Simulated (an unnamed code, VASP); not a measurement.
Rb at 4 levels of theory: results, times and hardware

The system is a crystal of composition Rb.

Starting cell: 3 atoms, space group P6/mmm, edges of 7.896, 7.896 and 4.840 Å, angles of 90°, 90° and 120°, 87.10 Å³ per atom. Relaxations of cell and atoms, computed with VASP 6.6.1. Settings: plane waves to 600 eV with PAW (Rb_sv); a 5×5×7 k mesh; no spin polarisation.

Method  Relaxed volume (Å³/atom)  Gap (eV)  Wall time  Hardware
LDA     78.06                     none      3.2 min    1 MPI rank, Intel Xeon 6975P-C (Granite Rapids)
PBE     91.94                     none      4.1 min    1 MPI rank, Intel Xeon 6975P-C (Granite Rapids)
r²SCAN  95.28                     none      37 min     1 MPI rank, AMD EPYC (Zen 5)

No ratio to PBE is drawn for r²SCAN, since the runs differ in hardware. The cell relaxes to 95.28 Å³ per atom with r²SCAN, against 91.94 with PBE. The time of r²SCAN includes a first step with PBE, which took 64 s.

Another cell: 1 atom, space group Fm-3m, edges of 5.058 Å, angles of 60°, 91.49 Å³ per atom. Single points, run with the unnamed code. Settings: plane waves to 420 eV with PAW (another set); a 4×4×4 k mesh; no spin polarisation. Hardware for each run: 4 threads of an Intel Xeon Platinum 8259CL (Cascade Lake).

Method  Gap (eV)  Notes
PBE     none      also fields on a grid
HSE06   none

The HSE06 run was launched with:
    dft run input.yaml --threads 4 --pin off --max-ram 8192MiB --backend cpu --events-out ev --progress --plain --runs-dir out

Times are wall-clock times, each measured once on a host shared with other jobs, which makes it rough. The unnamed code was a development build of December 2026. Results belong to these settings; their convergence is not shown here.
